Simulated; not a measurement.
# The cost of calculations on CH3Cr

CH3Cr has 5 atoms, and is taken here with a charge of +1 and with spin multiplicity 7, which need not be its ground state. A run at the CCSDT(Q)/def2-SVP level (60 basis functions) took 84 s, on 1 thread of an Arm Neoverse V1. Every run below took under five minutes.

Neighbour distances: Cr–C 2.05 Å, C–H 1.10 Å. Single points, computed with an electronic-structure code. Settings: def2-SVP (60 functions). Each one ran with 1 thread of an Arm Neoverse V1.

| Method | Energy (hartree) | Correlation energy (hartree) | Wall time | Notes |
| --- | --- | --- | --- | --- |
| PBE | −1083.54553 | – | 2.7 s | unrestricted |
| B97M-V | −1083.60214 | – | 12 s | unrestricted |
| r²SCAN | −1083.80588 | – | 5.5 s | unrestricted |
| HF | −1082.49702 | – | 0.96 s | unrestricted |
| B3LYP | −1083.86726 | – | 3.6 s | unrestricted |
| PBE0 | −1083.59310 | – | 3.2 s | unrestricted |
| ωB97M-V | −1083.74785 | – | 15 s | unrestricted |
| B2PLYP | −1083.51767 | – | 3.8 s | 10 frozen orbitals; unrestricted |
| RPA@PBE | −1082.83603 | −0.35655 | 3.6 s | 10 frozen orbitals; unrestricted |
| SC-NEVPT2(12,11) | −1082.66575 | – | 15 s | frozen core; restricted open-shell |
| CCSD(T) | −1082.71263 | −0.21562 | 17 s | 10 frozen orbitals; unrestricted |
| CCSDT(Q) | −1082.71339 | −0.21637 | 84 s | 10 frozen orbitals; unrestricted |

No ratio to PBE is drawn for the higher levels, because of different settings or searches for a lower state. CCSDT(Q) lies 0.76 millihartree below CCSD(T).

The CCSDT(Q) run was launched with `dft run in.yaml --threads 1 --pin off --events-out ev --progress --plain --max-ram 2393MiB`.

Times are wall-clock times, each measured once on a host shared with other jobs, which makes it rough. The times of the program are those of a development build of December 2026. Unless noted, its times include a search for a lower state from other starts. Results belong to these settings; their convergence is not shown here.
